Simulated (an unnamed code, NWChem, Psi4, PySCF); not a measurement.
# How long does CCSD(T) take for C4H8O?

C4H8O (SMILES CCC(C)=O) has 13 atoms, and is taken here as neutral and with spin multiplicity 1. A run at the CCSD(T)/def2-TZVPP level (267 basis functions) took 2.0 min in the unnamed code, on 4 threads of an Intel Xeon at 2.8 GHz.

Neighbour distances: C–O 1.21 Å, C–C 1.51 Å, C–H 1.09 to 1.10 Å. Single points, run with the unnamed code. Hardware for each run: 4 threads of an Intel Xeon at 2.8 GHz.

| Method | Basis | Energy (hartree) | Correlation energy (hartree) | HOMO–LUMO gap (eV) | Dipole (D) | Wall time | Notes |
| --- | --- | --- | --- | --- | --- | --- | --- |
| BLYP-D4 | def2-TZVPP (267 functions) | −232.48020 | – | 4.16 | – | 2.3 s |  |
| revPBE-D4 | def2-TZVPP (267 functions) | −232.51708 | – | 4.14 | – | 2.2 s |  |
| B97M-V | def2-TZVPP (267 functions) | −232.54303 | – | 4.98 | – | 7.0 s |  |
| r²SCAN-D4 | def2-TZVPP (267 functions) | −232.42596 | – | 4.69 | 2.84 | 4.2 s | also forces |
| HSE06-D4 | def2-TZVPP (267 functions) | −232.27737 | – | 6.10 | – | 3.1 s |  |
| LC-ωPBE | def2-TZVPP (267 functions) | −232.41703 | – | 12.14 | – | 2.7 s |  |
| PBE0-D4 | def2-TZVPP (267 functions) | −232.29115 | – | 6.90 | – | 2.7 s |  |
| B2PLYP | def2-TZVPP (267 functions) | −232.36160 | – | – | – | 6.0 s | 5 frozen orbitals |
| MP2 | def2-QZVPP (525 functions) | −232.07490 | −0.97348 | – | – | 26 s | 5 frozen orbitals |
| RPA@PBE | def2-TZVPP (267 functions) | −232.53173 | −1.49293 | – | – | 5.0 s | 5 frozen orbitals |
| CCSD(T) | def2-TZVPP (267 functions) | −232.08230 | −0.99169 | – | – | 2.0 min | 5 frozen orbitals |

At the same numerical settings on the same kind of machine, B2PLYP/def2-TZVPP took about 2.6 times as long as BLYP-D4/def2-TZVPP, RPA@PBE/def2-TZVPP about 2.2 times and CCSD(T)/def2-TZVPP about 51 times. No ratio to BLYP-D4/def2-TZVPP is drawn for r²SCAN-D4/def2-TZVPP or MP2/def2-QZVPP, since the runs differ in settings.

Another geometry was used too. Neighbour distances: C–O 1.21 Å, C–C 1.51 to 1.53 Å, C–H 1.09 Å. Single points, run with Psi4 1.11. Settings: 6-31G* (86 functions).

| Method | Energy (hartree) | Correlation energy (hartree) | HOMO–LUMO gap (eV) | Dipole (D) | Hardware | Notes |
| --- | --- | --- | --- | --- | --- | --- |
| PBE | −232.15625 | – | 3.99 | 2.61 | 1 thread, Intel Xeon Platinum 8488C (Sapphire Rapids) | also forces |
| r²SCAN | −232.31707 | – | 4.55 | 2.76 | 1 thread, Intel Xeon Platinum 8488C (Sapphire Rapids) |  |
| HF | −230.99372 | – | 15.36 | 3.17 | 1 thread, Intel Xeon Platinum 8259CL (Cascade Lake) | also forces |
| HSE06 | −232.20602 | – | 6.02 | 2.78 | 1 thread, Intel Xeon Platinum 8259CL (Cascade Lake) | also forces |
| B2PLYP | −232.19070 | – | – | – | 1 thread, Intel Xeon Platinum 8488C (Sapphire Rapids) | 5 frozen orbitals; density fitting for correlation |
| MP2 | −231.67914 | −0.68542 | – | – | 1 thread, Intel Xeon Platinum 8259CL (Cascade Lake) | 5 frozen orbitals |
| MP3 | −231.71428 | −0.72056 | – | – | 1 thread, Intel Xeon Platinum 8488C (Sapphire Rapids) | 5 frozen orbitals |
| CCSD | −231.72754 | −0.73382 | – | – | 1 thread, Intel Xeon Platinum 8259CL (Cascade Lake) | 5 frozen orbitals |

MP2 gives 93 % of the correlation energy of CCSD.

The geometry is the same as just above. Single points, computed with PySCF 2.14.0.

| Method | Basis | Energy (hartree) | Correlation energy (hartree) | HOMO–LUMO gap (eV) | Dipole (D) | Hardware | Notes |
| --- | --- | --- | --- | --- | --- | --- | --- |
| PBE | 6-31G* (86 functions) | −232.15625 | – | 3.99 | 2.61 | 1 thread, Intel Xeon at 2.7 GHz |  |
| r²SCAN | 6-31G* (86 functions) | −232.31705 | – | 4.55 | 2.76 | 1 thread, Intel Xeon at 2.7 GHz |  |
| B3LYP | 6-31G* (86 functions) | −232.46319 | – | 6.30 | 2.74 | 1 thread, Intel Xeon at 2.7 GHz |  |
| MP2 | 6-311+G** (158 functions) | −231.84949 | −0.79060 | – | – | 1 thread, Intel Xeon at 2.5 GHz (Skylake/Cascade Lake) | 5 frozen orbitals; also forces |
| CCSD(T) | 6-31G* (86 functions) | −231.74944 | −0.75572 | – | – | 1 thread, Intel Xeon at 2.7 GHz | 5 frozen orbitals |

The geometry is the same as just above. Single points, computed with NWChem 7.3.0.

| Method | Basis | Energy (hartree) | Correlation energy (hartree) | HOMO–LUMO gap (eV) | Dipole (D) | Hardware | Notes |
| --- | --- | --- | --- | --- | --- | --- | --- |
| PBE | 6-31G* (86 functions) | −232.15625 | – | 3.99 | 2.61 | 1 thread, Intel Xeon Platinum 8259CL (Cascade Lake) | also forces |
| r²SCAN | 6-31G* (86 functions) | −232.31705 | – | – | – | 1 thread, AMD EPYC 9R45 (Zen 5) | also forces |
| HF | def2-SVP (110 functions) | −230.82421 | – | 15.16 | 3.24 | 1 thread, Intel Xeon Platinum 8259CL (Cascade Lake) | also forces |
| B3LYP | 6-31G* (86 functions) | −232.46319 | – | 6.30 | 2.74 | 1 thread, Intel Xeon Platinum 8259CL (Cascade Lake) | also forces |
| B2PLYP | 6-31G* (86 functions) | −232.19076 | – | – | – | 1 thread, AMD EPYC 7571 | 5 frozen orbitals |
| MP2 | 6-311+G** (158 functions) | −231.84949 | −0.79060 | – | – | 1 thread, Intel Xeon Platinum 8259CL (Cascade Lake) | 5 frozen orbitals; also forces |
| MP3 | 6-31G* (86 functions) | −231.71428 | −0.72056 | – | – | 1 thread, AMD EPYC 7R43 (Zen 3) | 5 frozen orbitals |
| CCSD(T) | def2-SVP (110 functions) | −231.64256 | −0.81835 | – | – | 1 thread, Intel Xeon Platinum 8259CL (Cascade Lake) | 5 frozen orbitals |

No ratio to PBE/6-31G* is drawn for the higher levels, because of different hardware or settings or possibly different loads on the hosts.

The CCSD(T)/def2-TZVPP run was launched with `dft run in.yaml --threads 4 --pin off --events-out ev --progress --plain --max-ram 10444MiB`.

Each time is the wall time of a single run on a shared host, where other jobs can slow it. The unnamed code was a development build of December 2026, and later builds may differ in speed. Unless noted, its times include a search for a lower state from other starts. Results belong to these settings; their convergence is not shown here.
